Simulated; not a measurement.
# The cost of calculations on Sn6

Sn6 has 6 atoms, and is taken here as neutral and with spin multiplicity 1. A run at the B3LYP-D4/def2-TZVPD level (336 basis functions) needed 23 s, on 4 threads of an Arm Neoverse V1, building on an earlier run.

Neighbour distances: Sn–Sn 2.97 to 3.17 Å. Single points, run with an electronic-structure code. Settings: def2-TZVPD (336 functions); no search from other starts; core potential. Each run used 4 threads of an Arm Neoverse V1.

| Method | Energy (hartree) | HOMO–LUMO gap (eV) | Wall time | Notes |
| --- | --- | --- | --- | --- |
| PBE-D4 | −1286.08888 | 0.37 | 8.0 s | started from an earlier run |
| B3LYP-D4 | −1286.50363 | 1.31 | 23 s | started from an earlier run |
| PBE0-D4 | −1286.11427 | 1.57 | 21 s |  |

No ratio to PBE-D4 is drawn for B3LYP-D4 or PBE0-D4, because of different settings or a start from an earlier run.

The B3LYP-D4 run was launched with `dft run in.yaml --threads 4 --pin off --events-out ev --progress --plain --max-ram 6963MiB`.

Times are wall-clock times, each measured once on a shared host, where other jobs can slow it. The program was a development build of December 2026, and later builds may differ in speed. Results belong to these settings; their convergence is not shown here.
